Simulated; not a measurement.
# What PBE and CCSD(T) cost for SiH5O

SiH5O has 7 atoms, and is taken here as neutral and with spin multiplicity 2. A run at the CCSD(T)/def2-TZVPP level (143 basis functions) needed 25 s, on 2 threads of an Arm Neoverse V2. Every run below took under a minute.

Neighbour distances: Si–O 1.65 Å, Si–H 1.49 to 1.50 Å, O–H 0.96 Å, H–H 0.75 Å. No bond of normal length joins H2 and SiH3O, which come within 3.32 Å. Single points, run with an electronic-structure code. Settings: unrestricted. Each one ran with 2 threads of an Arm Neoverse V2.

| Method | Basis | Energy (hartree) | Correlation energy (hartree) | Wall time | Notes |
| --- | --- | --- | --- | --- | --- |
| LDA | def2-TZVPP (143 functions) | −365.95763 | – | 0.70 s |  |
| PBE-D4 | def2-TZVPP (143 functions) | −367.48147 | – | 1.6 s |  |
| B97M-V | def2-TZVPP (143 functions) | −367.61864 | – | 6.0 s |  |
| r²SCAN-D4 | def2-TZVPP (143 functions) | −367.65565 | – | 2.8 s |  |
| B3LYP-D4 | def2-TZVPP (143 functions) | −367.75655 | – | 1.6 s |  |
| PBE0-D4 | def2-TZVPP (143 functions) | −367.51247 | – | 1.7 s |  |
| ωB97M-V | def2-TZVPP (143 functions) | −367.65373 | – | 5.5 s |  |
| B2PLYP | def2-TZVPP (143 functions) | −367.54606 | – | 2.4 s | 6 frozen orbitals |
| MP2 | def2-QZVPP (277 functions) | −367.14453 | −0.41212 | 6.0 s | 6 frozen orbitals |
| RPA@PBE | def2-TZVPP (143 functions) | −367.36284 | −0.67573 | 2.2 s | 6 frozen orbitals |
| CCSD(T) | def2-TZVPP (143 functions) | −367.14172 | −0.42319 | 25 s | 6 frozen orbitals |

No ratio to PBE-D4/def2-TZVPP is drawn for the higher levels, because of different settings or searches for a lower state.

The CCSD(T)/def2-TZVPP run was launched with `dft run in.yaml --threads 2 --pin off --events-out ev --progress --plain --max-ram 4352MiB`.

Each time is the wall time of a single run on a shared host, where other jobs can slow it. The times of the program are those of a development build of December 2026. Unless noted, its times include a search for a lower state from other starts. Results belong to these settings; their convergence is not shown here.
